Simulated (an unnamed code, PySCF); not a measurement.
# C4H6O4: results and run times by method

C4H6O4 (SMILES COC(=O)C(=O)OC) has 14 atoms, and is taken here as neutral and with spin multiplicity 1. A run at the CCSD(T)/def2-TZVPP level (332 basis functions) needed 15 s in the unnamed code, on one NVIDIA H100 GPU and 2 threads of an AMD EPYC 7R13 (Zen 3).

Neighbour distances: C–O 1.20 to 1.43 Å, C–C 1.54 Å, C–H 1.09 Å. Single points, run with the unnamed code. Each run used one NVIDIA H100 GPU and 2 threads of an AMD EPYC 7R13 (Zen 3).

| Method | Basis | Energy (hartree) | Correlation energy (hartree) | HOMO–LUMO gap (eV) | Wall time | Notes |
| --- | --- | --- | --- | --- | --- | --- |
| BLYP-D4 | def2-TZVPP (332 functions) | −457.04402 | – | 3.63 | 2.4 s |  |
| revPBE-D4 | def2-TZVPP (332 functions) | −457.02255 | – | 3.62 | 3.7 s |  |
| B97M-V | def2-TZVPP (332 functions) | −457.03795 | – | 4.31 | 6.0 s |  |
| r²SCAN-D4 | def2-TZVPP (332 functions) | −456.89351 | – | 4.06 | 2.9 s | also forces |
| HSE06-D4 | def2-TZVPP (332 functions) | −456.60532 | – | 5.49 | 3.6 s |  |
| PBE0-D4 | def2-TZVPP (332 functions) | −456.62772 | – | 6.28 | 4.2 s |  |
| r²SCANh-D4 | def2-TZVPP (332 functions) | −456.86429 | – | 5.07 | 3.2 s |  |
| PBE-QIDH | def2-TZVPP (332 functions) | −456.54896 | – | – | 3.6 s | 8 frozen orbitals |
| MP2 | def2-QZVPP (636 functions) | −456.31847 | −1.68735 | – | 6.5 s | 8 frozen orbitals |
| RPA@PBE | def2-TZVPP (332 functions) | −456.95157 | −2.44186 | – | 7.0 s | 8 frozen orbitals |
| CCSD(T) | def2-TZVPP (332 functions) | −456.27346 | −1.66285 | – | 15 s | 8 frozen orbitals |

No ratio to BLYP-D4/def2-TZVPP is drawn for the higher levels, because of different settings or a GPU on a shared host.

Another geometry was used too. Neighbour distances: C–O 1.20 to 1.42 Å, C–C 1.53 Å, C–H 1.10 Å. NMR calculations, run with PySCF 2.14.0 (with in-house routines). Settings: pcSseg-1 (166 functions); density fitting. Each one ran with 1 thread of an Intel Xeon Platinum 8488C (Sapphire Rapids).

| Method | Mean C shielding (ppm) | Mean H shielding (ppm) | HOMO–LUMO gap (eV) | Notes |
| --- | --- | --- | --- | --- |
| KT3 | 81.6 | 27.61 | 3.82 |  |
| PBE0 | 76.2 | 27.30 | 6.42 | continuum solvent, methanol |

The CCSD(T)/def2-TZVPP run was launched with `dft run in.yaml --threads 2 --pin off --events-out ev --progress --plain --max-ram 32768MiB --backend cuda --devices 0, --max-vram 18GiB`.

Times are wall-clock times, each measured once on a host shared with other jobs, which makes it rough. Other jobs may have used the GPU too. The unnamed code was a development build of December 2026, and later builds may differ in speed. Unless noted, its times include a search for a lower state from other starts. Results belong to these settings; their convergence is not shown here.
